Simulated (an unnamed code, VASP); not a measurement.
# Be2Zn6O8 at 3 levels of theory: results, times and hardware

The system is an interface cell of composition Be2Zn6O8. A run at the HSE06 level (16 atoms, 3×4×1 k mesh) finished in 16 min in VASP, on one NVIDIA H100 GPU and 4 MPI ranks on an AMD EPYC 7R13 (Zen 3).

Cell: 16 atoms, edges of 4.347, 2.693 and 12.360 Å, angles of 90°. Single points with forces and stress, computed with VASP 6.6.1. Settings: no spin polarisation.

| Method | Basis | k mesh | Gap (eV) | Largest force (eV/Å) | Wall time | Hardware | Notes |
| --- | --- | --- | --- | --- | --- | --- | --- |
| PBEsol | PAW (Be, O, Zn), 520 eV | 4×6×2 | 1.03 | 0.088 | 4.1 min | 1 MPI rank, AMD EPYC (Zen 5) |  |
| r²SCAN | PAW (Be, O, Zn), 580 eV | 3×4×1 | 1.62 | 0.090 | 5.0 min | 1 MPI rank, AMD EPYC (Zen 5) |  |
| HSE06 | PAW (Be, O, Zn), 520 eV | 3×4×1 | 2.77 | 0.137 | 16 min | 1 × NVIDIA H100 + 4 MPI ranks, AMD EPYC 7R13 (Zen 3) | PRECFOCK = Fast |

No ratio to PBEsol is drawn for r²SCAN or HSE06, since the runs differ in hardware or settings. The times of r²SCAN and HSE06 include a first step with PBE, which took 95 s and 46 s. A busy host probably lengthened the run of HSE06.

The cell is the same as above. Single points with forces, populations and analysis of states, run with the unnamed code. Settings: a 3×4×1 k mesh; no spin polarisation. Each one ran with one NVIDIA H100 GPU and 2 threads of an AMD EPYC 7R13 (Zen 3).

| Method | Basis | Gap (eV) | Largest force (eV/Å) |
| --- | --- | --- | --- |
| r²SCAN | PAW, 500 eV | 1.63 | 0.049 |
| HSE06 | PAW, 420 eV | 2.81 | 0.097 |

Each step of the HSE06 (VASP) run was launched with `mpirun -np 4 vasp_std > vasp.out`.

Times are wall-clock times, each measured once on a host shared with other jobs, which makes it rough. Other jobs may have used the GPU too. The unnamed code was a development build of December 2026. Gaps lie between the cell's highest filled and lowest empty level on the k mesh. The results hold for the settings shown, and need not be converged.
